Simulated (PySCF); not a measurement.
# The cost of calculations on C7H6ClNO3

C7H6ClNO3 (SMILES Cc1cc(Cl)cc([N+](=O)[O-])c1O) has 18 atoms, and is taken here as neutral and with spin multiplicity 1. An NMR calculation at the B3LYP/pcSseg-1 level (241 basis functions) took 82 s in PySCF, on 1 thread of an Intel Xeon at 2.3 GHz. Every run below took under five minutes.

Neighbour distances include: C–Cl 1.72 Å, N–O 1.21 to 1.23 Å, C–O 1.33 Å, C–N 1.42 Å. NMR calculations, computed with PySCF 2.14.0 (with in-house routines). Settings: pcSseg-1 (241 functions); density fitting. Hardware for each run: 1 thread of an Intel Xeon at 2.3 GHz.

| Method | Mean C shielding (ppm) | Mean H shielding (ppm) | HOMO–LUMO gap (eV) | Wall time | Notes |
| --- | --- | --- | --- | --- | --- |
| PBE | 61.0 | 25.82 | 2.43 | 2.4 min |  |
| B3LYP | 57.4 | 25.94 | 3.82 | 82 s |  |
| PBE0 | 63.6 | 25.78 | 4.22 | 1.9 min | also fields on a grid |

No ratio to PBE is drawn for B3LYP or PBE0, because of different settings or possibly different loads on the hosts.

Each time is the wall time of a single run on a shared host, where other jobs can slow it. Results belong to these settings; their convergence is not shown here.
